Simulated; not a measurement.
# The cost of calculations on C7H5NS

C7H5NS (SMILES C=Cc1csc(C#N)c1) has 14 atoms, and is taken here as neutral and with spin multiplicity 1. A run at the r²SCAN-D4/def2-SVP level (155 basis functions) took 2.5 s, on 4 threads of an Arm Neoverse V1.

Neighbour distances: C–S 1.71 to 1.74 Å, C–N 1.15 Å, C–C 1.33 to 1.45 Å, C–H 1.07 to 1.08 Å. Single points, computed with an electronic-structure code. Each run used 4 threads of an Arm Neoverse V1.
- r²SCAN-D4 (def2-SVP, 155 functions; no search from other starts): 2.5 s; energy −722.07213 hartree
- HF (STO-3G, 54 functions): 0.26 s; energy −711.58496 hartree

No ratio is drawn from the two times, since the runs differ in settings.

The r²SCAN-D4/def2-SVP run was launched with `dft run input.yaml --threads 4 --pin off --max-ram 7830MiB --events-out events.jsonl --progress --plain --runs-dir runs`.

Each time is the wall time of a single run on a shared host, where other jobs can slow it. The program was a development build of December 2026, and later builds may differ in speed. Unless noted, its times include a search for a lower state from other starts. Results belong to these settings; their convergence is not shown here.
